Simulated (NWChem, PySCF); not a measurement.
# CH7OP at 2 levels of theory: results, times and hardware

CH7OP (SMILES CO.P) has 10 atoms, and is taken here as neutral and with spin multiplicity 1. A run at the MP2/6-311+G** level (116 basis functions) took 26 s in NWChem, on 1 thread of an Intel Xeon 6975P-C (Granite Rapids).

Neighbour distances: C–O 1.41 Å, P–H 1.42 Å, O–H 0.96 Å, C–H 1.09 to 1.10 Å. No bond of normal length joins CH4O and PH3, which come within 2.47 Å. NMR calculation with field gradients, run with PySCF 2.14.0 (with in-house routines). Settings: pcSseg-2 (213 functions); density fitting; PBE0. Result: mean C shielding 131.9 ppm, mean H shielding 28.99 ppm, HOMO–LUMO gap 7.86 eV.

Another geometry was used too. Neighbour distances: C–O 1.41 Å, P–H 1.42 Å, O–H 0.96 Å, C–H 1.09 to 1.10 Å. No bond of normal length joins CH4O and PH3, which come within 2.19 Å. Single point, run with NWChem 7.3.0. Settings: 6-311+G** (116 functions). MP2 (7 frozen orbitals) took 26 s on 1 thread of an Intel Xeon 6975P-C (Granite Rapids). Result: energy −458.05782 hartree, correlation energy −0.50429 hartree.

The MP2/6-311+G** run was launched with `nwchem ch7op.nw > ch7op.out`.

Times are wall-clock times, each measured once on a host shared with other jobs, which makes it rough. Results belong to these settings; their convergence is not shown here.
